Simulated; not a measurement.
# How long does CCSD(T) take for C3H7BrOSi?

C3H7BrOSi (SMILES [SiH3]C1(Br)COC1) has 13 atoms, and is taken here as neutral and with spin multiplicity 1. A run at the CCSD(T)/def2-SVP level (141 basis functions) finished in 15 s, on 2 threads of an Intel Xeon 6975P-C (Granite Rapids). Every run below took under a minute.

Neighbour distances include: C–Br 1.98 Å, Si–C 1.91 Å, C–O 1.43 Å, C–C 1.55 Å. Single points, run with an electronic-structure code. Hardware for each run: 2 threads of an Intel Xeon 6975P-C (Granite Rapids).

| Method | Basis | Energy (hartree) | Correlation energy (hartree) | Wall time | Notes |
| --- | --- | --- | --- | --- | --- |
| MP2 | def2-TZVPP (312 functions) | −3055.06013 | −1.13906 | 9.6 s | 18 frozen orbitals |
| CCSD(T) | def2-SVP (141 functions) | −3054.29027 | −1.00912 | 15 s | 18 frozen orbitals |

No cost ratio is given, since the runs differ in settings.

Another geometry was used too. Neighbour distances include: C–Br 1.96 Å, Si–C 1.91 Å, C–O 1.43 Å, C–C 1.53 Å. Single point, computed with an electronic-structure code. Settings: def2-SVP (141 functions); no search from other starts. r²SCAN-D4 took 1.8 s on 2 threads of an Intel Xeon 6975P-C (Granite Rapids). Result: energy −3056.65716 hartree, HOMO–LUMO gap 5.10 eV.

The CCSD(T)/def2-SVP run was launched with `dft run input.yaml --threads 2 --pin off --max-ram 5220MiB --events-out events.jsonl --progress --plain --runs-dir runs`.

Each time is the wall time of a single run on a shared host, where other jobs can slow it. The program was a development build of December 2026, and later builds may differ in speed. Unless noted, its times include a search for a lower state from other starts. The results hold for the settings shown, and need not be converged.
